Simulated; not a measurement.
Cu2Al: results and run times by method

Cu2Al has 3 atoms, and is taken here with a charge of +1 and with spin multiplicity 1. A run at the CCSD(T)/def2-mTZVPP level (88 basis functions) took 6.5 s, on 2 threads of an Arm Neoverse V2. Every run below took under a minute.

Neighbour distances: Cu–Al 2.30 Å. Single points, computed with an electronic-structure code. Settings: no search from other starts. Hardware for each run: 2 threads of an Arm Neoverse V2.

Method      Basis                       Energy (hartree)  Correlation energy (hartree)  HOMO–LUMO gap (eV)  Wall time  Notes
BLYP-D4     def2-TZVP (127 functions)   −3523.48651       –                             2.41                1.8 s      started from an earlier run
PBE-D4      def2-TZVP (127 functions)   −3522.65258       –                             2.53                1.5 s      started from an earlier run
B97M-V      def2-TZVP (127 functions)   −3522.51907       –                             2.72                6.5 s      started from an earlier run
r²SCAN-D4   def2-TZVP (127 functions)   −3523.20220       –                             2.86                3.3 s      started from an earlier run
HF          def2-TZVP (127 functions)   −3519.59046       –                             8.04                1.6 s      started from an earlier run; also forces
HSE06-D4    def2-TZVP (127 functions)   −3522.64871       –                             3.33                2.4 s      started from an earlier run
r²SCAN0-D4  def2-TZVP (127 functions)   −3523.08910       –                             4.25                4.2 s      started from an earlier run
r²SCANh-D4  def2-TZVP (127 functions)   −3523.15551       –                             3.44                4.0 s      started from an earlier run
B2PLYP      STO-3G (45 functions)       −3481.52737       –                             –                   21 s       15 frozen orbitals; also forces
MP2         def2-TZVP (127 functions)   −3520.48815       −0.89769                      –                   1.6 s      23 frozen orbitals; started from an earlier run
RPA@PBE     def2-TZVP (127 functions)   −3520.62691       −1.13773                      –                   2.9 s      23 frozen orbitals; started from an earlier run
CCSD(T)     def2-mTZVPP (88 functions)  −3520.62498       −1.03940                      –                   6.5 s      no frozen orbitals

No ratio to PBE-D4/def2-TZVP is drawn for the higher levels, because of different settings or a start from an earlier run.

The CCSD(T)/def2-mTZVPP run was launched with:
    dft run in.yaml --threads 2 --pin off --events-out ev --progress --plain --max-ram 4352MiB

Each time is the wall time of a single run on a shared host, where other jobs can slow it. The times of the program are those of a development build of December 2026. The results hold for the settings shown, and need not be converged.
